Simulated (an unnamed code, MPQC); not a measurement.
# SiH3Te at 2 levels of theory: results, times and hardware

SiH3Te has 5 atoms, and is taken here with a charge of +1 and with spin multiplicity 1. A run at the B3LYP5/3-21G level (52 basis functions) needed 30 s in MPQC, on 1 thread of an Intel Xeon at 2.5 GHz (Skylake/Cascade Lake), building on an earlier run. Every run below took under a minute.

Neighbour distances: Si–Te 2.47 Å, Si–H 1.46 Å. Single point, run with MPQC 2.3.1. Settings: 3-21G (52 functions); started from an earlier run. B3LYP5 took 30 s on 1 thread of an Intel Xeon at 2.5 GHz (Skylake/Cascade Lake). Result: energy −6874.98707 hartree, HOMO–LUMO gap 0.47 eV.

Neighbour distances at the start: Si–Te 2.36 Å, Si–H 1.42 to 1.47 Å. Geometry optimisation, computed with the unnamed code. Settings: def2-SVP (59 functions); core potential. PBE-D4 took 13 s on 2 threads of an Arm Neoverse V1. Result: energy −558.71456 hartree.

The B3LYP5/3-21G run was launched with `mpqc -o job.out job.in`.

Times are wall-clock times, each measured once on a shared host, where other jobs can slow it. The times of the unnamed code are those of a development build of December 2026. Unless noted, its times include a search for a lower state from other starts. The results hold for the settings shown, and need not be converged.
